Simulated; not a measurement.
# Timings for C2H8AlBS: r²SCAN and PBE0

C2H8AlBS (SMILES B[CH2][Al]([CH3])[SH]) has 13 atoms, and is taken here as neutral and with spin multiplicity 3, which need not be its ground state. A run at the PBE0/def2-SVPD level (175 basis functions) needed 14 s, on 2 threads of an Intel Xeon 6975P-C (Granite Rapids). Every run below took under a minute.

Neighbour distances include: Al–S 2.20 Å, Al–C 1.95 to 2.01 Å, B–C 1.52 Å, S–H 1.36 Å. Single point, run with an electronic-structure code. Settings: def2-SVPD (175 functions); unrestricted. PBE0 took 14 s on 2 threads of an Intel Xeon 6975P-C (Granite Rapids). Result: energy −745.72602 hartree.

Another geometry was used too. Neighbour distances include: Al–S 2.21 Å, Al–C 1.98 to 2.02 Å, B–C 1.53 Å, S–H 1.33 Å. Single point, run with an electronic-structure code. Settings: def2-SVP (118 functions); unrestricted; no search from other starts. r²SCAN-D4 took 2.4 s on 2 threads of an Intel Xeon 6975P-C (Granite Rapids). Result: energy −745.99183 hartree.

The PBE0/def2-SVPD run was launched with `dft run input.yaml --threads 2 --pin off --max-ram 5220MiB --events-out events.jsonl --progress --plain --runs-dir runs`.

Each time is the wall time of a single run on a shared host, where other jobs can slow it. The times of the program are those of a development build of December 2026. Unless noted, its times include a search for a lower state from other starts. The results hold for the settings shown, and need not be converged.
